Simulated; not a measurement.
# RbCu4As3 at 2 levels of theory: results, times and hardware

The system is a crystal of composition RbCu4As3. A run at the r²SCAN level (8 atoms, 8×8×4 k mesh) took 31 s, on 1 thread of an Intel Xeon 6975P-C (Granite Rapids).

Cell: 8 atoms, space group P4/mmm, edges of 4.087, 4.087 and 9.764 Å, angles of 90°, 20.39 Å³ per atom. Single points with forces and stress, computed with an electronic-structure code. Settings: no spin polarisation. Each run used 1 thread of an Intel Xeon 6975P-C (Granite Rapids).

| Method | Basis | k mesh | Gap (eV) | Pressure (GPa) | Largest force (eV/Å) | Wall time |
| --- | --- | --- | --- | --- | --- | --- |
| PBE | PAW, 420 eV | 6×6×2 | none | 0.0 | 0.042 | 6.4 s |
| r²SCAN | PAW, 500 eV | 8×8×4 | none | −2.3 | 0.288 | 31 s |

No cost ratio is given, since the runs differ in settings.

The r²SCAN run was launched with `dft run input.yaml --threads 1 --pin off --max-ram 2560MiB --backend cpu --events-out ev --progress --plain --runs-dir out`.

Times are wall-clock times, each measured once on a shared host, where other jobs can slow it. The program was a development build of December 2026, and later builds may differ in speed. Results belong to these settings; their convergence is not shown here.
